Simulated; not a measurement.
# GaGeSiHCl at 2 levels of theory: results, times and hardware

GaGeSiHCl has 5 atoms, and is taken here with a charge of +1 and with spin multiplicity 3, which need not be its ground state. A run at the CCSD(T)/def2-SVP level (105 basis functions) took 37 s, on 1 thread of an Intel Xeon 6975P-C (Granite Rapids). Every run below took under a minute.

Neighbour distances include: Ge–Cl 2.29 Å, Ga–Cl 2.69 Å, Ge–Si 2.42 Å, Ga–Si 2.72 Å. Single points, computed with an electronic-structure code. Settings: unrestricted. Each one ran with 1 thread of an Intel Xeon 6975P-C (Granite Rapids).

| Method | Basis | Energy (hartree) | Correlation energy (hartree) | Wall time | Notes |
| --- | --- | --- | --- | --- | --- |
| MP2 | def2-TZVPP (194 functions) | −4748.10998 | −0.68357 | 20 s | 28 frozen orbitals |
| CCSD(T) | def2-SVP (105 functions) | −4747.28971 | −0.63503 | 37 s | 28 frozen orbitals |

No ratio is drawn from the two times, since the runs differ in settings.

The CCSD(T)/def2-SVP run was launched with `dft run input.yaml --threads 1 --pin off --max-ram 2610MiB --events-out events.jsonl --progress --plain --runs-dir runs`.

Times are wall-clock times, each measured once on a shared host, where other jobs can slow it. The times of the program are those of a development build of December 2026. Unless noted, its times include a search for a lower state from other starts. The results hold for the settings shown, and need not be converged.
